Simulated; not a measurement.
# Timings for Li3Rh: PBE, r²SCAN and more

The system is a crystal of composition Li3Rh. A run at the r²SCAN level (4 atoms, 18×10×10 k mesh) finished in 3.1 min, on 1 thread of an Arm Neoverse V1. Every run below took under five minutes.

Cell: 4 atoms, space group P2/m, edges of 2.565, 4.385 and 5.132 Å, angles of 90°, 98° and 90°, 14.29 Å³ per atom. Single points with forces, stress and populations, run with an electronic-structure code. Each one ran with 1 thread of an Arm Neoverse V1.

| Method | Basis | k mesh | Gap (eV) | Pressure (GPa) | Largest force (eV/Å) | Net moment (μB) | Wall time | Notes |
| --- | --- | --- | --- | --- | --- | --- | --- | --- |
| LDA | PAW, 420 eV | 18×10×10 | none | −4.2 | 0.125 | – | 1.8 min | no spin polarisation; also bands on a path, DOS, Bader charges and fields on a grid |
| PBE | PAW, 420 eV | 6×4×4 | none | 0.4 | 0.019 | 0.20 | 12 s | spin-polarised |
| r²SCAN | PAW, 500 eV | 18×10×10 | none | −0.9 | 0.062 | – | 3.1 min | no spin polarisation; also bands on a path, DOS, Bader charges and fields on a grid |

No ratio to PBE is drawn for r²SCAN, since the runs differ in settings.

The r²SCAN run was launched with `dft run input.yaml --threads 1 --pin off --max-ram 3072MiB --backend cpu --events-out ev --progress --plain --runs-dir out`.

Times are wall-clock times, each measured once on a shared host, where other jobs can slow it. The times of the program are those of a development build of December 2026. Results belong to these settings; their convergence is not shown here.
